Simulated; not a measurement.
How long does HSE06 take for Si71N96?

The system is a supercell of composition Si71N96 with a charge of +1 per cell. A run at the HSE06 level (167 atoms, 1×1×1 shifted k mesh) needed 4.1 min, on one NVIDIA GB300 GPU and 8 threads of an Arm Neoverse V2.

Cell: 167 atoms, edges of 15.249, 15.249 and 8.731 Å, angles of 90°, 90° and 120°, 10.53 Å³ per atom. Single point with forces, populations and analysis of states, computed with an electronic-structure code. Settings: plane waves to 420 eV with PAW; a 1×1×1 shifted k mesh; spin-polarised; symmetry off. HSE06 took 4.1 min on one NVIDIA GB300 GPU and 8 threads of an Arm Neoverse V2. Result: gap 0.53 eV, largest force 1.855 eV/Å, net moment 5.00 μB.

The forces show that the atoms are well away from equilibrium.

Starting cell: 167 atoms, edges of 15.249, 15.249 and 8.731 Å, angles of 90°, 90° and 120°, 10.53 Å³ per atom. Its atoms' positions may differ from those above. Relaxation of the atoms, computed with an electronic-structure code. Further output: populations. Settings: plane waves to 420 eV with PAW; a 1×1×1 shifted k mesh; spin-polarised; symmetry off. PBEsol took 33 s on one NVIDIA GB300 GPU and 8 threads of an Arm Neoverse V2. Result: gap 0.08 eV, net moment 4.98 μB.

The HSE06 run was launched with:
    dft run in.yaml --threads 8 --pin off --max-ram 118750MiB --runs-dir r --events-out ev --progress --plain --backend cuda --devices 0,

Each time is the wall time of a single run on a shared host, where other jobs can slow it. Other jobs may have used the GPU too. The program was a development build of December 2026, and later builds may differ in speed. With spin, its times can include a search for a lower state. Gaps lie between the cell's highest filled and lowest empty level on the k mesh. The 1×1×1 mesh is coarse, and a denser one would cost more. Results belong to these settings; their convergence is not shown here.
